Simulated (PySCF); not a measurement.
# Timings for C4H8GeO2Si: CAM-B3LYP and PBE0

C4H8GeO2Si (SMILES COC(=O)[SiH2]C#[C][GeH3]) has 16 atoms, and is taken here as neutral and with spin multiplicity 1. An NMR calculation at the PBE0/pcSseg-1 level (207 basis functions) took 27 s in PySCF, on 1 thread of an AMD EPYC 9R14 (Zen 4). Every run below took under a minute.

Neighbour distances include: Ge–C 1.90 Å, Si–C 1.83 to 1.93 Å, C–O 1.20 to 1.42 Å, C–C 1.22 Å. TDDFT calculation with polarisability, run with PySCF 2.14.0 (with in-house routines). Settings: def2-SVPD (252 functions); density fitting; continuum solvent, acetonitrile. CAM-B3LYP (6 singlets) took 48 s on 1 thread of an AMD EPYC 9R14 (Zen 4). Result: lowest singlet excitation 5.16 eV, HOMO–LUMO gap 9.29 eV.

The geometry is the same as above. NMR calculation, run with PySCF 2.14.0 (with in-house routines). Settings: pcSseg-1 (207 functions); density fitting; continuum solvent, methanol. PBE0 took 27 s on 1 thread of an AMD EPYC 9R14 (Zen 4). Result: mean C shielding 67.3 ppm, mean H shielding 27.06 ppm, HOMO–LUMO gap 6.80 eV.

Times are wall-clock times, each measured once on a host shared with other jobs, which makes it rough. Results belong to these settings; their convergence is not shown here.
